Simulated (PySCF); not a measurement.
# How long does MP2 take for C3H8OSi?

C3H8OSi (SMILES C1C[SiH2]CO1) has 13 atoms, and is taken here as neutral and with spin multiplicity 1. A run at the MP2/def2-SVP level (114 basis functions) took 69 s in PySCF, on 1 thread of an Intel Xeon at 2.5 GHz (Skylake/Cascade Lake).

Neighbour distances include: Si–C 1.89 to 1.90 Å, C–O 1.41 to 1.42 Å, C–C 1.53 Å, Si–H 1.49 Å. Single points with forces, computed with PySCF 2.14.0. Each run used 1 thread of an Intel Xeon at 2.5 GHz (Skylake/Cascade Lake).

| Method | Basis | Energy (hartree) | Correlation energy (hartree) | HOMO–LUMO gap (eV) | Dipole (D) | Wall time | Notes |
| --- | --- | --- | --- | --- | --- | --- | --- |
| r²SCAN | def2-TZVP (209 functions) | −483.77592 | – | 6.21 | 1.03 | 13 min |  |
| HF | def2-SVP (114 functions) | −481.79766 | – | 15.15 | 1.50 | 38 s |  |
| B3LYP | 6-31G* (90 functions) | −483.82547 | – | 7.48 | 1.07 | 1.8 min |  |
| PBE0 | def2-SVP (114 functions) | −483.24818 | – | 8.23 | 1.13 | 2.0 min |  |
| MP2 | def2-SVP (114 functions) | −482.49722 | −0.69956 | – | – | 69 s | 9 frozen orbitals |

At the same numerical settings on the same kind of machine, MP2/def2-SVP took about 0.59 times as long as PBE0/def2-SVP. A ratio under one can come from fewer iterations or a quieter host.

The MP2/def2-SVP run was launched with `OMP_NUM_THREADS=1 python job.py`.

Times are wall-clock times, each measured once on a host shared with other jobs, which makes it rough. The results hold for the settings shown, and need not be converged.
